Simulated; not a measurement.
How long does HSE06 take for Y2Zr30O64?

The system is a supercell of composition Y2Zr30O64. A run at the HSE06 level (96 atoms, 1×1×1 shifted k mesh) finished in 2.1 min, on one NVIDIA GB300 GPU and 8 threads of an Arm Neoverse V2.

Cell: 96 atoms, edges of 10.256, 10.423 and 10.590 Å, angles of 90°, 99.6° and 90°, 11.63 Å³ per atom. Single point with forces, populations and analysis of states, run with an electronic-structure code. Settings: plane waves to 420 eV with PAW; a 1×1×1 shifted k mesh; spin-polarised; symmetry off. HSE06 took 2.1 min on one NVIDIA GB300 GPU and 8 threads of an Arm Neoverse V2. Result: gap 0.48 eV, largest force 0.342 eV/Å, net moment 2.00 μB.

At one k point in this cell, the results of HSE06 may be off.

Starting cell: 96 atoms, edges of 10.256, 10.423 and 10.590 Å, angles of 90°, 99.6° and 90°, 11.63 Å³ per atom. Its atoms' positions may differ from those above. Relaxation of the atoms, run with an electronic-structure code. Further output: populations. Settings: plane waves to 420 eV with PAW; a 1×1×1 shifted k mesh; spin-polarised; symmetry off. PBEsol took 13 s on one NVIDIA GB300 GPU and 8 threads of an Arm Neoverse V2. Result: gap 0.14 eV, net moment 2.00 μB.

The HSE06 run was launched with:
    dft run in.yaml --threads 8 --pin off --max-ram 118750MiB --runs-dir r --events-out ev --progress --plain --backend cuda --devices 0,

Times are wall-clock times, each measured once on a host shared with other jobs, which makes it rough. Other jobs may have used the GPU too. The program was a development build of December 2026, and later builds may differ in speed. With spin, its times can include a search for a lower state. Gaps lie between the cell's highest filled and lowest empty level on the k mesh. The results hold for the settings shown, and need not be converged.
